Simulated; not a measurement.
# What r²SCAN and PBE0 cost for ZnBH2Cl

ZnBH2Cl has 5 atoms, and is taken here as neutral and with spin multiplicity 1. A geometry optimisation at the PBE0-D4/def2-TZVP level (128 basis functions) finished in 1.7 min, on 2 threads of an Intel Xeon at 2.5 GHz. Every run below took under five minutes.

Neighbour distances include: Zn–Cl 2.70 Å, Zn–B 2.02 Å, B–Cl 1.71 Å, Zn–H 1.55 Å. Single points, computed with an electronic-structure code. Hardware for each run: 2 threads of an Arm Neoverse V2.

| Method | Basis | Energy (hartree) | Wall time | Notes |
| --- | --- | --- | --- | --- |
| r²SCAN-D4 | def2-SVP (73 functions) | −2265.13540 | 1.0 s | no search from other starts |
| HF | STO-3G (34 functions) | −2237.30803 | 0.78 s |  |

No cost ratio is given, since the runs differ in settings.

Neighbour distances at the start include: Zn–Cl 2.70 Å, Zn–B 2.02 Å, B–Cl 1.71 Å, Zn–H 1.55 Å. Geometry optimisation, run with an electronic-structure code. Settings: def2-TZVP (128 functions). PBE0-D4 took 1.7 min on 2 threads of an Intel Xeon at 2.5 GHz. Result: energy −2265.22241 hartree, dipole 0.57 D.

The PBE0-D4/def2-TZVP run was launched with `dft run in.yaml --threads 2 --pin off --events-out ev --progress --plain --max-ram 4352MiB`.

Times are wall-clock times, each measured once on a host shared with other jobs, which makes it rough. The program was a development build of December 2026, and later builds may differ in speed. Unless noted, its times include a search for a lower state from other starts. The results hold for the settings shown, and need not be converged.
